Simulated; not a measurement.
# Y4Zr3O12: results and run times by method

The system is a periodic cell of composition Y4Zr3O12. A run at the r²SCAN level (19 atoms, 4×4×4 k mesh) needed 2.2 min, on 1 thread of an Intel Xeon Platinum 8488C (Sapphire Rapids). Every run below took under five minutes.

Cell: 19 atoms, space group P-1, edges of 6.324, 6.369 and 6.542 Å, angles of 99.8°, 98.5° and 99.6°, 13.25 Å³ per atom. Single points with forces and stress, run with an electronic-structure code. Settings: a 4×4×4 k mesh; no spin polarisation.

| Method | Basis | Gap (eV) | Pressure (GPa) | Largest force (eV/Å) | Wall time | Hardware | Notes |
| --- | --- | --- | --- | --- | --- | --- | --- |
| PBE | PAW, 420 eV | 4.22 | 2.7 | 0.065 | 47 s | 4 threads, Intel Xeon at 2.5 GHz (Skylake/Cascade Lake) |  |
| r²SCAN | PAW, 500 eV | 4.71 | 0.0 | 0.039 | 2.2 min | 1 thread, Intel Xeon Platinum 8488C (Sapphire Rapids) | also populations and field gradients |

No ratio is drawn from the two times, since the runs differ in hardware and settings.

The r²SCAN run was launched with `dft run input.yaml --threads 1 --pin off --max-ram 2560MiB --backend cpu --events-out ev --progress --plain --runs-dir out`.

Each time is the wall time of a single run on a host shared with other jobs, which makes it rough. The times of the program are those of a development build of December 2026. Gaps are read on the k mesh, which can miss the band edges. The results hold for the settings shown, and need not be converged.
